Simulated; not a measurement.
# What PBE and HSE06 cost for LiHf7O16

The system is a supercell of composition LiHf7O16 with a charge of −3 per cell. A run at the HSE06 level (24 atoms, 1×1×1 shifted k mesh) finished in 23 s, on one NVIDIA H100 GPU and 2 threads of an AMD EPYC 7R13 (Zen 3), building on an earlier run. Every run below took under a minute.

Cell: 24 atoms, edges of 7.192, 7.352 and 7.330 Å, angles of 58.7°, 60.8° and 60.5°, 11.41 Å³ per atom. Single points with forces, computed with an electronic-structure code. Settings: a 1×1×1 shifted k mesh; no spin polarisation. Hardware for each run: one NVIDIA H100 GPU and 2 threads of an AMD EPYC 7R13 (Zen 3).

| Method | Basis | Gap (eV) | Largest force (eV/Å) | Wall time | Notes |
| --- | --- | --- | --- | --- | --- |
| PBE | PAW (an earlier set), 550 eV | 4.46 | 0.022 | 1.6 s |  |
| r²SCAN | PAW (an earlier set), 500 eV | 4.95 | 0.264 | 2.5 s |  |
| HSE06 | PAW (an earlier set), 420 eV | 6.13 | 0.346 | 23 s | started from an earlier run; also populations and analysis of states |

No ratio to PBE is drawn for r²SCAN or HSE06, since the runs differ in settings.

Each time is the wall time of a single run on a host shared with other jobs, which makes it rough. Other jobs may have used the GPU too. The times of the program are those of a development build of December 2026. Gaps lie between the cell's highest filled and lowest empty level on the k mesh. The 1×1×1 mesh is coarse, and a denser one would cost more. The results hold for the settings shown, and need not be converged.
